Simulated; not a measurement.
# Hg4O5: results and run times by method

Hg4O5 has 9 atoms, and is taken here as neutral and with spin multiplicity 1. A run at the RPA@PBE/def2-TZVP level (327 basis functions) finished in 34 s, on 4 threads of an Arm Neoverse V2, building on an earlier run.

Neighbour distances: Hg–Hg 3.04 to 3.24 Å, Hg–O 2.03 to 2.06 Å, O–O 1.41 Å. Single points, computed with an electronic-structure code. Settings: def2-TZVP (327 functions); no search from other starts; core potential; started from an earlier run. Hardware for each run: 4 threads of an Arm Neoverse V2.

| Method | Energy (hartree) | Correlation energy (hartree) | HOMO–LUMO gap (eV) | Dipole (D) | Wall time | Notes |
| --- | --- | --- | --- | --- | --- | --- |
| PBE-D4 | −989.84526 | – | 2.24 | 2.82 | 9.5 s | also forces |
| B97M-V | −989.87957 | – | 2.50 | – | 34 s |  |
| r²SCAN-D4 | −990.13802 | – | 2.51 | – | 16 s |  |
| PBE0-D4 | −989.60948 | – | 4.12 | – | 21 s |  |
| r²SCANh-D4 | −989.99655 | – | 3.22 | – | 25 s |  |
| ωB97X-V | −989.73045 | – | 8.12 | – | 39 s |  |
| MP2 | −987.27685 | −3.06108 | – | – | 23 s | 5 frozen orbitals |
| RPA@PBE | −988.14542 | −4.14716 | – | – | 34 s | 5 frozen orbitals |

No ratio to PBE-D4 is drawn for the higher levels, since the runs differ in settings.

The RPA@PBE run was launched with `dft run in.yaml --threads 4 --pin off --events-out ev --progress --plain --max-ram 4787MiB`.

Each time is the wall time of a single run on a host shared with other jobs, which makes it rough. The program was a development build of December 2026, and later builds may differ in speed. Results belong to these settings; their convergence is not shown here.
